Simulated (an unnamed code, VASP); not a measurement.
# CaSiH6 at 2 levels of theory: results, times and hardware

The system is a crystal of composition CaSiH6. A relaxation of cell and atoms at the r²SCAN+rVV10 level (8 atoms, 6×6×4 k mesh) needed 2.6 min in the unnamed code, on 4 threads of an Intel Xeon at 2.5 GHz (Skylake/Cascade Lake).

Starting cell: 8 atoms, space group Amm2, edges of 4.299, 4.299 and 7.405 Å, angles of 90°, 90° and 90.6°, 17.11 Å³ per atom. Relaxation of cell and atoms, computed with the unnamed code. Settings: plane waves to 500 eV with PAW; a 6×6×4 k mesh; no spin polarisation. r²SCAN+rVV10 took 2.6 min on 4 threads of an Intel Xeon at 2.5 GHz (Skylake/Cascade Lake). Result: relaxed volume 17.00 Å³/atom, gap 3.01 eV.

The cell is the same as at the start above. Single point with forces and stress, computed with VASP 6.6.1. Settings: plane waves to 520 eV with PAW (Ca_sv, H, Si); a 6×6×4 k mesh; no spin polarisation; PBEsol with 1 MPI rank on an Intel Xeon Platinum 8488C (Sapphire Rapids). Result: gap 2.47 eV, pressure 0.0 GPa.

A busy host probably lengthened the run of PBEsol.

The r²SCAN+rVV10 run was launched with `dft run input.yaml --threads 4 --pin off --max-ram 4608MiB --backend cpu --events-out ev --progress --plain --runs-dir out`.

Each time is the wall time of a single run on a host shared with other jobs, which makes it rough. The unnamed code was a development build of December 2026, and later builds may differ in speed. Gaps are read on the k mesh, which can miss the band edges. The results hold for the settings shown, and need not be converged.
